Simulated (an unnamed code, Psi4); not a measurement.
# What PBE and CCSD(T) cost for C6H10O2

C6H10O2 has 18 atoms, and is taken here with a charge of +1 and with spin multiplicity 2. A run at the CCSD(T)/def2-TZVPP level (388 basis functions) finished in 4.3 min in the unnamed code, on one NVIDIA H100 GPU and 2 threads of an AMD EPYC 7R13 (Zen 3).

Neighbour distances: C–O 1.20 to 1.21 Å, C–C 1.50 to 1.53 Å, C–H 1.09 to 1.10 Å. Single points, run with the unnamed code. Settings: unrestricted. Hardware for each run: one NVIDIA H100 GPU and 2 threads of an AMD EPYC 7R13 (Zen 3).

| Method | Basis | Energy (hartree) | Correlation energy (hartree) | Wall time | Notes |
| --- | --- | --- | --- | --- | --- |
| PBE-D4 | def2-TZVPP (388 functions) | −384.48053 | – | 4.8 s |  |
| r²SCAN-D4 | def2-TZVPP (388 functions) | −384.72532 | – | 8.0 s |  |
| B3LYP-D4 | def2-TZVPP (388 functions) | −384.95379 | – | 6.0 s |  |
| PBE0-D4 | def2-TZVPP (388 functions) | −384.48696 | – | 6.0 s |  |
| ωB97M-V | def2-TZVPP (388 functions) | −384.75407 | – | 8.0 s |  |
| B2PLYP | def2-TZVPP (388 functions) | −384.59590 | – | 3.5 s | 8 frozen orbitals |
| MP2 | def2-QZVPP (756 functions) | −384.11607 | −1.49117 | 19 s | 8 frozen orbitals |
| CCSD(T) | def2-TZVPP (388 functions) | −384.13550 | −1.52804 | 4.3 min | 8 frozen orbitals |

No ratio to PBE-D4/def2-TZVPP is drawn for the higher levels, because of different settings or searches for a lower state.

Another geometry was used too. Neighbour distances: C–O 1.21 Å, C–C 1.50 to 1.53 Å, C–H 1.09 Å. Single points, run with Psi4 1.11. Settings: def2-TZVP (308 functions); unrestricted; density fitting.

| Method | Energy (hartree) | Correlation energy (hartree) | Notes |
| --- | --- | --- | --- |
| SVWN5 | −381.68436 | – | also forces |
| r²SCAN | −384.72083 | – | also forces |
| HF | −382.56848 | – | also forces |
| TPSSh | −384.94887 | – | also forces |
| DSD-PBEP86 | −384.23630 | – | 8 frozen orbitals; density fitting for correlation |
| MP2 | −383.96971 | −1.40123 | 8 frozen orbitals; density fitting for correlation |

No ratio to SVWN5 is drawn for the higher levels, because of different hardware or settings or possibly different loads on the hosts. ⟨S²⟩ of the unrestricted determinant reaches 1.04, against 0.75 for a pure spin state.

The CCSD(T)/def2-TZVPP run was launched with `dft run in.yaml --threads 2 --pin off --events-out ev --progress --plain --max-ram 20480MiB --backend cuda --devices 0, --max-vram 18GiB`.

Each time is the wall time of a single run on a host shared with other jobs, which makes it rough. Other jobs may have used the GPU too. The unnamed code was a development build of December 2026, and later builds may differ in speed. Unless noted, its times include a search for a lower state from other starts. Results belong to these settings; their convergence is not shown here.
